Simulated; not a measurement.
# What PBEsol and HSE06 cost for Ge7Si9

The system is a periodic cell of composition Ge7Si9. A run at the HSE06 level (64 atoms, 1×1×1 k mesh) took 26 s, on one NVIDIA GB300 GPU and 8 threads of an Arm Neoverse V2. Every run below took under a minute.

Cell: 64 atoms, space group P1, edges of 11.057 Å, angles of 90°, 21.12 Å³ per atom. Single point with forces, populations and analysis of states, run with an electronic-structure code. Settings: plane waves to 420 eV with PAW; a 1×1×1 k mesh; no spin polarisation. HSE06 took 26 s on one NVIDIA GB300 GPU and 8 threads of an Arm Neoverse V2. Result: gap 1.17 eV, largest force 0.093 eV/Å.

Starting cell: 64 atoms, space group P1, edges of 11.079 Å, angles of 90°, 21.25 Å³ per atom. Relaxation of the atoms and part of the cell, run with an electronic-structure code. Further output: populations. Settings: plane waves to 420 eV with PAW; a 1×1×1 shifted k mesh; no spin polarisation; symmetry off. PBEsol took 6.4 s on one NVIDIA GB300 GPU and 8 threads of an Arm Neoverse V2. Result: relaxed volume 21.12 Å³/atom, gap 1.05 eV.

The HSE06 run was launched with `dft run in.yaml --threads 8 --pin off --max-ram 76000MiB --runs-dir r --events-out ev --progress --plain --backend cuda --devices 0,`.

Each time is the wall time of a single run on a shared host, where other jobs can slow it. Other jobs may have used the GPU too. The times of the program are those of a development build of December 2026. Gaps are read on the k mesh, which can miss the band edges. The results hold for the settings shown, and need not be converged.
